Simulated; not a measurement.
HgTlI3: results and run times by method

The system is a crystal of composition HgTlI3. A run at the HSE06 level (5 atoms, 2×2×2 k mesh) finished in 34 s, on 4 threads of an Arm Neoverse V2. Every run below took under a minute.

Cell: 5 atoms, space group Pm-3m, edges of 5.928 Å, angles of 90°, 41.66 Å³ per atom. Single points with forces and stress, computed with an electronic-structure code. Settings: plane waves to 420 eV with PAW; no spin polarisation. Each one ran with 4 threads of an Arm Neoverse V2.

Method  k mesh  Gap (eV)  Pressure (GPa)  Wall time  Notes
PBE     4×4×4   none      0.7             2.1 s      also fields on a grid
HSE06   2×2×2   none      0.3             34 s

No ratio is drawn from the two times, since the runs differ in settings.

Starting cell: 5 atoms, space group Pm-3m, edges of 5.831 Å, angles of 90°, 39.64 Å³ per atom. Relaxation of cell and atoms, computed with an electronic-structure code. Further output: fields on a grid. Settings: plane waves to 500 eV with PAW; a 4×4×4 k mesh; no spin polarisation. r²SCAN+rVV10 took 30 s on 2 threads of an AMD EPYC 7R13 (Zen 3). Result: relaxed volume 40.38 Å³/atom, no gap.

The HSE06 run was launched with:
    dft run input.yaml --threads 4 --pin off --max-ram 4608MiB --backend cpu --events-out ev --progress --plain --runs-dir out

Times are wall-clock times, each measured once on a host shared with other jobs, which makes it rough. The program was a development build of December 2026, and later builds may differ in speed. The 2×2×2 mesh is coarse, and a denser one would cost more. The results hold for the settings shown, and need not be converged.
